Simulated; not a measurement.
# How long does HSE06 take for Cs8Pb8Cl23?

The system is a supercell of composition Cs8Pb8Cl23 with a charge of +1 per cell. A run at the HSE06 level (39 atoms, 1×1×1 shifted k mesh) finished in 12 s, on one NVIDIA GB200 GPU and 8 threads of an Arm Neoverse V2. Every run below took under a minute.

Cell: 39 atoms, edges of 11.234 Å, angles of 90°, 36.36 Å³ per atom. Single point with forces, populations and analysis of states, run with an electronic-structure code. Settings: plane waves to 420 eV with PAW; a 1×1×1 shifted k mesh; no spin polarisation; symmetry off. HSE06 took 12 s on one NVIDIA GB200 GPU and 8 threads of an Arm Neoverse V2. Result: gap 3.76 eV, largest force 0.098 eV/Å.

Starting cell: 39 atoms, edges of 11.234 Å, angles of 90°, 36.36 Å³ per atom. Its atoms' positions may differ from those above. Relaxation of the atoms, computed with an electronic-structure code. Further output: populations. Settings: plane waves to 420 eV with PAW; a 1×1×1 shifted k mesh; no spin polarisation; symmetry off. PBEsol took 8.1 s on one NVIDIA GB200 GPU and 8 threads of an Arm Neoverse V2. Result: gap 2.73 eV.

The HSE06 run was launched with `dft run in.yaml --threads 8 --pin off --max-ram 118750MiB --runs-dir r --events-out ev --progress --plain --backend cuda --devices 0, --max-vram 170GiB`.

Each time is the wall time of a single run on a shared host, where other jobs can slow it. Other jobs may have used the GPU too. The times of the program are those of a development build of December 2026. Gaps lie between the cell's highest filled and lowest empty level on the k mesh. The results hold for the settings shown, and need not be converged.
